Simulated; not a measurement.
# CH2OSn2 at 2 levels of theory: results, times and hardware

CH2OSn2 has 6 atoms, and is taken here as neutral and with spin multiplicity 1. A run at the r²SCAN-D4/def2-SVP level (90 basis functions) took 5.7 s, on 1 thread of an Intel Xeon at 2.5 GHz (Skylake/Cascade Lake).

Neighbour distances include: Sn–Sn 2.92 Å, Sn–O 2.27 Å, Sn–C 2.17 to 2.58 Å, C–O 1.27 Å. Single points, run with an electronic-structure code. Hardware for each run: 1 thread of an Intel Xeon at 2.5 GHz (Skylake/Cascade Lake).
- r²SCAN-D4 (def2-SVP, 90 functions; no search from other starts; core potential): 5.7 s; energy −543.10003 hartree
- HF (STO-3G, 66 functions): 6.6 s; energy −12038.90738 hartree

No ratio is drawn from the two times, since the runs differ in settings.

The r²SCAN-D4/def2-SVP run was launched with `dft run input.yaml --threads 1 --pin off --max-ram 2610MiB --events-out events.jsonl --progress --plain --runs-dir runs`.

Times are wall-clock times, each measured once on a shared host, where other jobs can slow it. The times of the program are those of a development build of December 2026. Unless noted, its times include a search for a lower state from other starts. The results hold for the settings shown, and need not be converged.
